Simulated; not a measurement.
CH2AgBrSi: results and run times by method

CH2AgBrSi (SMILES Br[SiH]=[CH][Ag]) has 6 atoms, and is taken here as neutral and with spin multiplicity 1. A run at the r²SCAN-D4/def2-SVP level (105 basis functions) finished in 2.1 s, on 2 threads of an Arm Neoverse V1. Every run below took under ten seconds.

Neighbour distances include: Ag–C 2.10 Å, Si–Br 2.24 Å, Si–C 1.76 Å, Si–H 1.45 Å. Single points, run with an electronic-structure code. Each one ran with 2 threads of an Arm Neoverse V1.

Method     Basis                     Energy (hartree)  Wall time  Notes
r²SCAN-D4  def2-SVP (105 functions)  −3049.44273       2.1 s      no search from other starts; core potential
HF         STO-3G (61 functions)     −8015.29048       0.98 s

No ratio is drawn from the two times, since the runs differ in settings.

The r²SCAN-D4/def2-SVP run was launched with:
    dft run input.yaml --threads 2 --pin off --max-ram 4350MiB --events-out events.jsonl --progress --plain --runs-dir runs

Times are wall-clock times, each measured once on a host shared with other jobs, which makes it rough. The program was a development build of December 2026, and later builds may differ in speed. Unless noted, its times include a search for a lower state from other starts. Results belong to these settings; their convergence is not shown here.
